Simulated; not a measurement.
# Timings for CH5ClFInSi: MP2 and CCSD(T)

CH5ClFInSi (SMILES C[Si](F)(Cl)[InH2]) has 10 atoms, and is taken here as neutral and with spin multiplicity 1. A run at the CCSD(T)/def2-SVP level (115 basis functions) took 19 s, on 2 threads of an Intel Xeon Platinum 8259CL (Cascade Lake). Every run below took under a minute.

Neighbour distances include: In–Si 2.58 Å, Si–Cl 2.09 Å, Si–F 1.63 Å, Si–C 1.86 Å. Single points, computed with an electronic-structure code. Settings: core potential. Each run used 2 threads of an Intel Xeon Platinum 8259CL (Cascade Lake).
- MP2 (def2-TZVPP, 266 functions; 16 frozen orbitals): 14 s; energy −1079.08407 hartree, correlation energy −1.02381 hartree
- CCSD(T) (def2-SVP, 115 functions; 16 frozen orbitals): 19 s; energy −1078.32577 hartree, correlation energy −0.71245 hartree

No cost ratio is given, since the runs differ in settings.

The CCSD(T)/def2-SVP run was launched with `dft run input.yaml --threads 2 --pin off --max-ram 4350MiB --events-out events.jsonl --progress --plain --runs-dir runs`.

Times are wall-clock times, each measured once on a host shared with other jobs, which makes it rough. The program was a development build of December 2026, and later builds may differ in speed. Unless noted, its times include a search for a lower state from other starts. The results hold for the settings shown, and need not be converged.
